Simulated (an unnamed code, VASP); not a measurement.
# The cost of calculations on As6

The system is a slab of composition As6. A run at the HSE06 level (6 atoms, 3×3×1 k mesh) took 55 s in the unnamed code, on 4 threads of an Intel Xeon 6975P-C (Granite Rapids).

Cell: 6 atoms, edges of 6.261, 6.261 and 19.600 Å, angles of 90°, 90° and 120°. Single points, computed with the unnamed code. Settings: no spin polarisation. Each one ran with 4 threads of an Intel Xeon 6975P-C (Granite Rapids).

| Method | Basis | k mesh | Gap (eV) | Largest force (eV/Å) | Wall time | Notes |
| --- | --- | --- | --- | --- | --- | --- |
| PBE | PAW (an earlier set), 420 eV | 6×6×1 | 1.77 | 0.379 | 9.8 s | also forces |
| r²SCAN+rVV10 | PAW (an earlier set), 500 eV | 6×6×1 | 2.06 | 0.029 | 52 s | also forces and fields on a grid |
| HSE06 | PAW (an earlier set), 420 eV | 3×3×1 | 2.39 | – | 55 s | also fields on a grid |

No ratio to PBE is drawn for r²SCAN+rVV10 or HSE06, since the runs differ in settings.

The cell is the same as above. Single points with forces, stress and fields on a grid, run with VASP 6.6.1. Settings: no spin polarisation.

| Method | Basis | k mesh | Gap (eV) | Largest force (eV/Å) | Hardware |
| --- | --- | --- | --- | --- | --- |
| PBE | PAW (As), 400 eV | 6×6×1 | 1.77 | 0.469 | 1 MPI rank, AMD EPYC 7R13 (Zen 3) |
| r²SCAN+rVV10 | PAW (As), 440 eV | 6×6×1 | 2.07 | 0.085 | 1 MPI rank, AMD EPYC (Zen 3) |
| HSE06 | PAW (As), 400 eV | 3×3×1 | 2.40 | 0.079 | 1 MPI rank, AMD EPYC (Zen 5) |

The HSE06 (unnamed code) run was launched with `dft run input.yaml --threads 4 --pin off --max-ram 10240MiB --backend cpu --events-out ev --progress --plain --runs-dir out`.

Times are wall-clock times, each measured once on a shared host, where other jobs can slow it. The times of the unnamed code are those of a development build of December 2026. Gaps lie between the cell's highest filled and lowest empty level on the k mesh. Results belong to these settings; their convergence is not shown here.
